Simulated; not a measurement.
# What PBE and r²SCAN cost for K3AsF6

The system is a periodic cell of composition K3AsF6. A relaxation of cell and atoms at the r²SCAN level (10 atoms, 4×4×4 k mesh) took 3.4 min, on 1 thread of a virtual AMD Turin (Zen 5).

Starting cell: 10 atoms, edges of 6.683, 6.683 and 6.684 Å, angles of 103.3°, 103.3° and 103.4°, 26.99 Å³ per atom. Relaxations of cell and atoms, computed with an electronic-structure code. Settings: a 4×4×4 k mesh; no spin polarisation.

| Method | Basis | Relaxed volume (Å³/atom) | Gap (eV) | Wall time | Hardware |
| --- | --- | --- | --- | --- | --- |
| PBE | PAW, 420 eV | 29.29 | 4.18 | 4.1 min | 1 thread, Arm Neoverse V2 |
| PBEsol | PAW, 420 eV | 27.54 | 4.28 | 41 s | 4 threads, Arm Neoverse V2 |
| r²SCAN | PAW, 500 eV | 27.77 | 4.66 | 3.4 min | 1 thread, virtual AMD Turin (Zen 5) |

No ratio to PBE is drawn for r²SCAN, since the runs differ in hardware and settings.

The r²SCAN run was launched with `dft run input.yaml --threads 1 --pin off --max-ram 3072MiB --backend cpu --events-out ev --progress --plain --runs-dir out`.

Each time is the wall time of a single run on a host shared with other jobs, which makes it rough. The times of the program are those of a development build of December 2026. Gaps are read on the k mesh, which can miss the band edges. The results hold for the settings shown, and need not be converged.
